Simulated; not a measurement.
What PBE and HSE06 cost for Ge12N15

The system is a supercell of composition Ge12N15. A run at the HSE06 level (27 atoms, 1×1×1 shifted k mesh) needed 34 s, on 8 threads of an Intel Xeon Platinum 8375C (Ice Lake), building on an earlier run. Every run below took under a minute.

Cell: 27 atoms, edges of 8.131, 8.131 and 6.229 Å, angles of 90°, 90° and 120°, 13.21 Å³ per atom. Single points with forces, run with an electronic-structure code. Settings: a 1×1×1 shifted k mesh; spin-polarised; total moment held. Each one ran with 8 threads of an Intel Xeon Platinum 8375C (Ice Lake).

Method  Basis                         Gap (eV)  Largest force (eV/Å)  Net moment (μB)  Wall time  Notes
LDA     PAW (an earlier set), 420 eV  0.37      0.463                 1.00             2.8 s
PBE     PAW (an earlier set), 550 eV  0.52      0.010                 1.00             3.9 s
HSE06   PAW (an earlier set), 420 eV  1.57      0.676                 1.00             34 s       started from an earlier run; also populations, field gradients and analysis of states

No ratio to PBE is drawn for HSE06, since the runs differ in settings. From LDA to HSE06 the gap goes from 0.37 to 1.57 eV. At one k point in this cell, the results of HSE06 may be off.

The HSE06 run was launched with:
    dft run input.yaml --threads 8 --pin off --max-ram 18841MiB --backend cpu --events-out ev --progress --plain --runs-dir out

Times are wall-clock times, each measured once on a shared host, where other jobs can slow it. The times of the program are those of a development build of December 2026. With spin, its times can include a search for a lower state. Gaps lie between the cell's highest filled and lowest empty level on the k mesh. The 1×1×1 mesh is coarse, and a denser one would cost more. Results belong to these settings; their convergence is not shown here.
